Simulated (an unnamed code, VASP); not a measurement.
# What HSE06 cost for Rb32Cl31

The system is a supercell of composition Rb32Cl31 with a charge of +1 per cell. A run at the HSE06 level (63 atoms, 1×1×1 shifted k mesh) needed 36 s in the unnamed code, on one NVIDIA GB300 GPU and 8 threads of an Arm Neoverse V2.

Cell: 63 atoms, edges of 13.093 Å, angles of 90°, 35.63 Å³ per atom. Single point with forces, populations and analysis of states, run with the unnamed code. Settings: plane waves to 420 eV with PAW; a 1×1×1 shifted k mesh; no spin polarisation; symmetry off. HSE06 took 36 s on one NVIDIA GB300 GPU and 8 threads of an Arm Neoverse V2. Result: gap 6.00 eV, largest force 0.062 eV/Å.

Cell: 63 atoms, edges of 13.093 Å, angles of 90°, 35.63 Å³ per atom. Its atoms' positions may differ from those above. Single point with forces, stress and fields on a grid, run with VASP 6.6.1. Settings: plane waves to 400 eV with PAW (Cl, Rb_sv); a 1×1×1 shifted k mesh; no spin polarisation; symmetry off. PBEsol result: largest force 0.033 eV/Å.

The HSE06 run was launched with `dft run in.yaml --threads 8 --pin off --max-ram 118750MiB --runs-dir r --events-out ev --progress --plain --backend cuda --devices 0,`.

Each time is the wall time of a single run on a shared host, where other jobs can slow it. Other jobs may have used the GPU too. The times of the unnamed code are those of a development build of December 2026. Gaps lie between the cell's highest filled and lowest empty level on the k mesh. Results belong to these settings; their convergence is not shown here.
